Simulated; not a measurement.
LiB2H2O: results and run times by method

LiB2H2O has 6 atoms, and is taken here as neutral and with spin multiplicity 2. A run at the CCSD(T)/def2-TZVPP level (140 basis functions) needed 43 s, on 2 threads of an Arm Neoverse V2. Every run below took under a minute.

Neighbour distances: B–O 1.29 to 1.53 Å, B–B 1.80 Å, Li–B 2.12 to 2.35 Å, B–H 1.21 Å. Single points, computed with an electronic-structure code. Settings: def2-TZVPP (140 functions); unrestricted. Each run used 2 threads of an Arm Neoverse V2.

Method     Energy (hartree)  Correlation energy (hartree)  Wall time  Notes
PBE-D4     −133.49917        –                             1.9 s
r²SCAN-D4  −133.61044        –                             5.5 s
B3LYP-D4   −133.70511        –                             2.5 s
PBE0-D4    −133.51237        –                             2.2 s
ωB97M-V    −133.62622        –                             9.0 s
CCSD(T)    −133.39639        −0.51309                      43 s       3 frozen orbitals

No ratio to PBE-D4 is drawn for the higher levels, because of different settings or searches for a lower state.

The CCSD(T) run was launched with:
    dft run in.yaml --threads 2 --pin off --events-out ev --progress --plain --max-ram 4352MiB

Times are wall-clock times, each measured once on a shared host, where other jobs can slow it. The times of the program are those of a development build of December 2026. Unless noted, its times include a search for a lower state from other starts. Results belong to these settings; their convergence is not shown here.
